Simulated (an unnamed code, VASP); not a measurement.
# Mg3SnSe4 at 2 levels of theory: results, times and hardware

The system is a crystal of composition Mg3SnSe4. A relaxation of cell and atoms at the r²SCAN+rVV10 level (8 atoms, 4×6×4 k mesh) needed 6.0 min in the unnamed code, on 4 threads of an Arm Neoverse V1.

Starting cell: 8 atoms, space group Pm, edges of 7.286, 4.198 and 7.101 Å, angles of 90°, 101.3° and 90°, 26.62 Å³ per atom. Relaxation of cell and atoms, run with the unnamed code. Further output: fields on a grid. Settings: plane waves to 500 eV with PAW; a 4×6×4 k mesh; no spin polarisation. r²SCAN+rVV10 took 6.0 min on 4 threads of an Arm Neoverse V1. Result: relaxed volume 26.99 Å³/atom, gap 1.34 eV.

The cell is the same as at the start above. Single point with forces and stress, computed with VASP 6.6.1. Settings: plane waves to 600 eV with PAW (Mg, Se, Sn_d); a 4×6×4 k mesh; no spin polarisation; PBEsol. Result: gap 1.02 eV, pressure 0.0 GPa, largest force 0.022 eV/Å.

The r²SCAN+rVV10 run was launched with `dft run input.yaml --threads 4 --pin off --max-ram 4608MiB --backend cpu --events-out ev --progress --plain --runs-dir out`.

Times are wall-clock times, each measured once on a host shared with other jobs, which makes it rough. The times of the unnamed code are those of a development build of December 2026. Gaps are read on the k mesh, which can miss the band edges. The results hold for the settings shown, and need not be converged.
